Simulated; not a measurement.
# How long does r²SCAN take for C5H4Cl2F2?

C5H4Cl2F2 (SMILES C#CC(F)(Cl)C(F)CCl) has 13 atoms, and is taken here as neutral and with spin multiplicity 1. A run at the r²SCAN-D4/def2-SVP level (154 basis functions) needed 2.4 s, on 4 threads of an Arm Neoverse V1. Every run below took under ten seconds.

Neighbour distances: C–Cl 1.78 to 1.80 Å, C–F 1.37 Å, C–C 1.20 to 1.55 Å, C–H 1.05 to 1.10 Å. Single points, computed with an electronic-structure code. Each one ran with 4 threads of an Arm Neoverse V1.

| Method | Basis | Energy (hartree) | Wall time | Notes |
| --- | --- | --- | --- | --- |
| r²SCAN-D4 | def2-SVP (154 functions) | −1312.09404 | 2.4 s | no search from other starts |
| HF | STO-3G (57 functions) | −1294.49124 | 0.28 s |  |

No ratio is drawn from the two times, since the runs differ in settings.

The r²SCAN-D4/def2-SVP run was launched with `dft run input.yaml --threads 4 --pin off --max-ram 7830MiB --events-out events.jsonl --progress --plain --runs-dir runs`.

Each time is the wall time of a single run on a host shared with other jobs, which makes it rough. The times of the program are those of a development build of December 2026. Unless noted, its times include a search for a lower state from other starts. The results hold for the settings shown, and need not be converged.
